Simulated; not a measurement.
# Cs2PtC2: results and run times by method

The system is a crystal of composition Cs2PtC2. A relaxation of cell and atoms at the r²SCAN level (5 atoms, 6×6×6 k mesh) needed 4.1 min, on 1 thread of an Arm Neoverse V1.

Starting cell: 5 atoms, space group I4/mmm, edges of 7.106 Å, angles of 140.8°, 140.8° and 56.6°, 28.45 Å³ per atom. Relaxations of cell and atoms, computed with an electronic-structure code. Settings: a 6×6×6 k mesh; no spin polarisation.

| Method | Basis | Relaxed volume (Å³/atom) | Gap (eV) | Wall time | Hardware |
| --- | --- | --- | --- | --- | --- |
| PBE | PAW, 420 eV | 28.25 | none | 76 s | 1 thread, Arm Neoverse V2 |
| r²SCAN | PAW, 500 eV | 27.29 | none | 4.1 min | 1 thread, Arm Neoverse V1 |

No cost ratio is given, since the runs differ in hardware and settings.

The r²SCAN run was launched with `dft run input.yaml --threads 1 --pin off --max-ram 3072MiB --backend cpu --events-out ev --progress --plain --runs-dir out`.

Each time is the wall time of a single run on a host shared with other jobs, which makes it rough. The times of the program are those of a development build of December 2026. The results hold for the settings shown, and need not be converged.
